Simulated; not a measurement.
C2H3BClFS at 8 levels of theory: results, times and hardware

C2H3BClFS (SMILES FC1(Cl)CB1S) has 9 atoms, and is taken here as neutral and with spin multiplicity 1. A run at the CCSD(T)/def2-TZVPP level (250 basis functions) finished in 3.0 min, on 4 threads of an Arm Neoverse V1.

Neighbour distances include: C–Cl 1.75 Å, B–S 1.74 Å, C–F 1.36 Å, C–C 1.51 Å. Single points, computed with an electronic-structure code. Each run used 4 threads of an Arm Neoverse V1.

Method     Basis                       Energy (hartree)  Correlation energy (hartree)  HOMO–LUMO gap (eV)  Dipole (D)  Wall time  Notes
PBE-D4     def2-TZVPP (250 functions)  −1060.60387       –                             3.37                1.73        2.7 s      also forces
r²SCAN-D4  def2-TZVPP (250 functions)  −1061.02805       –                             3.89                1.78        6.0 s      also forces
PBE0-D4    def2-TZVPP (250 functions)  −1060.68144       –                             5.64                –           3.6 s
ωB97M-V    def2-TZVPP (250 functions)  −1061.07507       –                             9.94                1.88        13 s       also forces
ωB97X-V    def2-TZVPP (250 functions)  −1060.99581       –                             10.24               –           8.5 s
B2PLYP     def2-TZVPP (250 functions)  −1060.77653       –                             –                   –           6.0 s      14 frozen orbitals
MP2        def2-QZVPP (458 functions)  −1059.85306       −1.11512                      –                   –           21 s       14 frozen orbitals
CCSD(T)    def2-TZVPP (250 functions)  −1059.82910       −1.12336                      –                   –           3.0 min    14 frozen orbitals

On like hardware and at like settings, r²SCAN-D4/def2-TZVPP took about 2.3 times as long as PBE-D4/def2-TZVPP, and ωB97M-V/def2-TZVPP about 4.7 times. No ratio to PBE-D4/def2-TZVPP is drawn for the other higher levels, since the runs differ in settings.

The CCSD(T)/def2-TZVPP run was launched with:
    dft run in.yaml --threads 4 --pin off --events-out ev --progress --plain --max-ram 10444MiB

Times are wall-clock times, each measured once on a host shared with other jobs, which makes it rough. The program was a development build of December 2026, and later builds may differ in speed. Unless noted, its times include a search for a lower state from other starts. Results belong to these settings; their convergence is not shown here.
